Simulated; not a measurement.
Timings for C8H10: PBE, CCSD(T) and more

C8H10 has 18 atoms, and is taken here with a charge of +1 and with spin multiplicity 2. A run at the CCSD(T)/def2-TZVPP level (388 basis functions) needed 5.5 min, on one NVIDIA H100 GPU and 2 threads of an AMD EPYC 7R13 (Zen 3).

Neighbour distances: C–C 1.33 to 1.49 Å, C–H 1.08 to 1.09 Å. Single points, computed with an electronic-structure code. Settings: unrestricted. Each one ran with one NVIDIA H100 GPU and 2 threads of an AMD EPYC 7R13 (Zen 3).

Method     Basis                       Energy (hartree)  Correlation energy (hartree)  Wall time  Notes
PBE-D4     def2-TZVPP (388 functions)  −310.19077        –                             19 s
r²SCAN-D4  def2-TZVPP (388 functions)  −310.41034        –                             24 s
B3LYP-D4   def2-TZVPP (388 functions)  −310.63473        –                             20 s
PBE0-D4    def2-TZVPP (388 functions)  −310.21808        –                             25 s
ωB97M-V    def2-TZVPP (388 functions)  −310.43565        –                             38 s
B2PLYP     def2-TZVPP (388 functions)  −310.30322        –                             40 s       8 frozen orbitals
MP2        def2-QZVPP (756 functions)  −309.82174        −1.27566                      48 s       8 frozen orbitals
CCSD(T)    def2-TZVPP (388 functions)  −309.88079        −1.34816                      5.5 min    8 frozen orbitals

No ratio to PBE-D4/def2-TZVPP is drawn for the higher levels, because of different settings or searches for a lower state. ⟨S²⟩ of the unrestricted determinant reaches 1.25, against 0.75 for a pure spin state. A busy host probably lengthened several of these runs.

The CCSD(T)/def2-TZVPP run was launched with:
    dft run in.yaml --threads 2 --pin off --events-out ev --progress --plain --max-ram 32768MiB --backend cuda --devices 0, --max-vram 18GiB

Times are wall-clock times, each measured once on a shared host, where other jobs can slow it. Other jobs may have used the GPU too. The program was a development build of December 2026, and later builds may differ in speed. Unless noted, its times include a search for a lower state from other starts. The results hold for the settings shown, and need not be converged.
